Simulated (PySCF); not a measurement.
# How long does B3LYP take for C4H8OSi?

C4H8OSi (SMILES COC1C=C1[SiH3]) has 14 atoms, and is taken here as neutral and with spin multiplicity 1. An NMR calculation at the B3LYP/pcSseg-1 level (149 basis functions) finished in 14 s in PySCF, on 1 thread of an Arm Neoverse V1.

Neighbour distances include: Si–C 1.85 Å, C–O 1.39 to 1.40 Å, C–C 1.31 to 1.51 Å, Si–H 1.49 Å. NMR calculations, computed with PySCF 2.14.0 (with in-house routines). Settings: pcSseg-1 (149 functions); density fitting. Hardware for each run: 1 thread of an Arm Neoverse V1.
- OPBE: 22 s; mean C shielding 90.7 ppm, mean H shielding 26.81 ppm, HOMO–LUMO gap 4.12 eV
- PBE: 21 s; mean C shielding 81.5 ppm, mean H shielding 26.72 ppm, HOMO–LUMO gap 4.04 eV
- B3LYP: 14 s; mean C shielding 80.7 ppm, mean H shielding 27.01 ppm, HOMO–LUMO gap 6.07 eV
- PBE0: 13 s; mean C shielding 86.3 ppm, mean H shielding 26.86 ppm, HOMO–LUMO gap 6.51 eV
- WP04: 14 s; mean C shielding 74.9 ppm, mean H shielding 27.51 ppm, HOMO–LUMO gap 5.65 eV

At the same numerical settings on the same kind of machine, PBE0 took about 0.62 times as long as PBE. A ratio under one can come from fewer iterations or a quieter host. No ratio to PBE is drawn for B3LYP, because of possibly different loads on the hosts.

Times are wall-clock times, each measured once on a shared host, where other jobs can slow it. The results hold for the settings shown, and need not be converged.
